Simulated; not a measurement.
# Timings for CH5FMoN2O: LDA, CCSD(T) and more

CH5FMoN2O (SMILES C[N]=[Mo]([NH2])(=[O])[F]) has 11 atoms, and is taken here as neutral and with spin multiplicity 1. A run at the CCSD(T)/def2-TZVPP level (281 basis functions) finished in 14 min, on 4 threads of an Arm Neoverse V2.

Neighbour distances include: Mo–F 1.87 Å, Mo–O 1.68 Å, Mo–N 1.72 to 1.93 Å, C–N 1.42 Å. Single points, run with an electronic-structure code. Settings: core potential. Each one ran with 4 threads of an Arm Neoverse V2.

| Method | Basis | Energy (hartree) | Correlation energy (hartree) | HOMO–LUMO gap (eV) | Dipole (D) | Wall time | Notes |
| --- | --- | --- | --- | --- | --- | --- | --- |
| LDA | def2-TZVPP (281 functions) | −391.67171 | – | 3.98 | – | 1.9 s |  |
| revPBE-D4 | def2-TZVPP (281 functions) | −394.20137 | – | 4.01 | – | 3.1 s |  |
| B97M-V | def2-TZVPP (281 functions) | −394.12785 | – | 4.44 | – | 14 s |  |
| r²SCAN-D4 | def2-TZVPP (281 functions) | −394.09008 | – | 4.33 | 3.37 | 7.5 s | also forces |
| CAM-B3LYP-D4 | def2-TZVPP (281 functions) | −394.02882 | – | 8.55 | – | 5.5 s |  |
| HSE06-D4 | def2-TZVPP (281 functions) | −393.81660 | – | 5.34 | – | 5.0 s |  |
| PBE0-D4 | def2-TZVPP (281 functions) | −393.83233 | – | 6.11 | – | 4.7 s |  |
| B2PLYP | def2-TZVPP (281 functions) | −393.90253 | – | – | – | 11 s | 5 frozen orbitals |
| MP2 | def2-QZVPP (516 functions) | −393.57528 | −1.84202 | – | – | 38 s | 5 frozen orbitals |
| RPA@PBE | def2-TZVPP (281 functions) | −394.08296 | −2.46695 | – | – | 11 s | 5 frozen orbitals |
| CCSD(T) | def2-TZVPP (281 functions) | −393.44693 | −1.73396 | – | – | 14 min | 5 frozen orbitals |

On like hardware and at like settings, B2PLYP/def2-TZVPP took about 5.7 times as long as LDA/def2-TZVPP, RPA@PBE/def2-TZVPP about 5.7 times and CCSD(T)/def2-TZVPP about 450 times. No ratio to LDA/def2-TZVPP is drawn for r²SCAN-D4/def2-TZVPP or MP2/def2-QZVPP, since the runs differ in settings.

The CCSD(T)/def2-TZVPP run was launched with `dft run in.yaml --threads 4 --pin off --events-out ev --progress --plain --max-ram 11315MiB`.

Times are wall-clock times, each measured once on a host shared with other jobs, which makes it rough. The program was a development build of December 2026, and later builds may differ in speed. Unless noted, its times include a search for a lower state from other starts. Results belong to these settings; their convergence is not shown here.
